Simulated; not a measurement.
# The cost of calculations on AlGeSiH6

AlGeSiH6 (SMILES [SiH3][AlH][GeH2]) has 9 atoms, and is taken here as neutral and with spin multiplicity 2. A run at the r²SCAN-D4/def2-SVP level (98 basis functions) took 3.6 s, on 2 threads of an Intel Xeon Platinum 8259CL (Cascade Lake). Every run below took under ten seconds.

Neighbour distances include: Al–Ge 2.44 Å, Al–Si 2.45 Å, Ge–H 1.71 to 1.73 Å, Si–H 1.48 Å. Single points, run with an electronic-structure code. Settings: unrestricted. Each run used 2 threads of an Intel Xeon Platinum 8259CL (Cascade Lake).
- r²SCAN-D4 (def2-SVP, 98 functions; no search from other starts): 3.6 s; energy −2611.95913 hartree
- HF (STO-3G, 42 functions): 0.73 s; energy −2579.71194 hartree

No cost ratio is given, since the runs differ in settings.

The r²SCAN-D4/def2-SVP run was launched with `dft run input.yaml --threads 2 --pin off --max-ram 4350MiB --events-out events.jsonl --progress --plain --runs-dir runs`.

Each time is the wall time of a single run on a host shared with other jobs, which makes it rough. The program was a development build of December 2026, and later builds may differ in speed. Unless noted, its times include a search for a lower state from other starts. Results belong to these settings; their convergence is not shown here.
